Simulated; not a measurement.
# The cost of calculations on Zn5SeS4

The system is a crystal of composition Zn5SeS4. A relaxation of cell and atoms at the r²SCAN+rVV10 level (10 atoms, 8×8×8 k mesh) took 5.9 min, on 4 threads of an AMD EPYC (Zen 3). Every run below took under ten minutes.

Starting cell: 10 atoms, space group R-3m, edges of 14.874 Å, angles of 13.8°, 16.30 Å³ per atom. Relaxation of cell and atoms, run with an electronic-structure code. Settings: plane waves to 500 eV with PAW; an 8×8×8 k mesh; no spin polarisation. r²SCAN+rVV10 took 5.9 min on 4 threads of an AMD EPYC (Zen 3). Result: relaxed volume 16.51 Å³/atom, no gap.

Starting cell: 10 atoms, space group R-3m, edges of 15.862 Å, angles of 13.9°, 20.14 Å³ per atom. Relaxation of cell and atoms, computed with an electronic-structure code. Settings: plane waves to 420 eV with PAW; a 6×6×6 k mesh; no spin polarisation. PBEsol took 2.4 min on 4 threads of an AMD EPYC (Zen 3). Result: relaxed volume 16.30 Å³/atom, no gap.

The r²SCAN+rVV10 run was launched with `dft run input.yaml --threads 4 --pin off --max-ram 4608MiB --backend cpu --events-out ev --progress --plain --runs-dir out`.

Each time is the wall time of a single run on a shared host, where other jobs can slow it. The program was a development build of December 2026, and later builds may differ in speed. Results belong to these settings; their convergence is not shown here.
